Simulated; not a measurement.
Timings for Cs2KYF6: PBE, PBE0 and more

The system is a crystal of composition Cs2KYF6. A run at the PBE0 level (10 atoms, 4×4×4 k mesh) took 68 s, on 4 threads of an Intel Xeon Platinum 8488C (Sapphire Rapids). Every run below took under five minutes.

Starting cell: 10 atoms, space group Fm-3m, edges of 6.679 Å, angles of 60°, 21.06 Å³ per atom. Relaxations of cell and atoms, computed with an electronic-structure code. Settings: no spin polarisation.

Method  Basis                         k mesh  Relaxed volume (Å³/atom)  Gap (eV)  Wall time  Hardware
PBE     PAW, 420 eV                   4×4×4   21.98                     6.52      26 s       1 thread, Arm Neoverse V1
r²SCAN  PAW (an earlier set), 500 eV  6×6×6   21.00                     7.56      19 s       4 threads, Intel Xeon Platinum 8488C (Sapphire Rapids)

No ratio is drawn from the two times, since the runs differ in hardware and settings.

Another cell: 10 atoms, space group Fm-3m, edges of 6.672 Å, angles of 60°, 21.00 Å³ per atom. Single point with forces, stress, DOS, Bader charges, populations and fields on a grid, run with an electronic-structure code. Settings: plane waves to 420 eV with PAW (an earlier set); a 4×4×4 k mesh; no spin polarisation. PBE0 took 68 s on 4 threads of an Intel Xeon Platinum 8488C (Sapphire Rapids). Result: gap 9.54 eV, pressure 0.6 GPa, largest force 0.103 eV/Å.

The PBE0 run was launched with:
    dft run input.yaml --threads 4 --pin off --max-ram 10240MiB --backend cpu --events-out ev --progress --plain --runs-dir out

Times are wall-clock times, each measured once on a shared host, where other jobs can slow it. The times of the program are those of a development build of December 2026. Gaps are read on the k mesh, which can miss the band edges. The results hold for the settings shown, and need not be converged.
